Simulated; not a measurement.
# What HF and r²SCAN cost for ZnAlNF

ZnAlNF has 4 atoms, and is taken here with a charge of −1 and with spin multiplicity 1. A run at the r²SCAN-D4/def2-SVPD level (101 basis functions) took 4.5 s, on 1 thread of an Intel Xeon Platinum 8259CL (Cascade Lake). Every run below took under ten seconds.

Neighbour distances: Zn–Al 2.65 Å, Al–F 1.83 Å, Al–N 1.66 Å. Single points, computed with an electronic-structure code. Each one ran with 1 thread of an Intel Xeon Platinum 8259CL (Cascade Lake).

| Method | Basis | Energy (hartree) | Wall time | Notes |
| --- | --- | --- | --- | --- |
| r²SCAN-D4 | def2-SVPD (101 functions) | −2175.87304 | 4.5 s | no search from other starts |
| HF | STO-3G (37 functions) | −2147.70692 | 3.0 s |  |

No ratio is drawn from the two times, since the runs differ in settings.

The r²SCAN-D4/def2-SVPD run was launched with `dft run input.yaml --threads 1 --pin off --max-ram 2610MiB --events-out events.jsonl --progress --plain --runs-dir runs`.

Each time is the wall time of a single run on a host shared with other jobs, which makes it rough. The times of the program are those of a development build of December 2026. Unless noted, its times include a search for a lower state from other starts. Results belong to these settings; their convergence is not shown here.
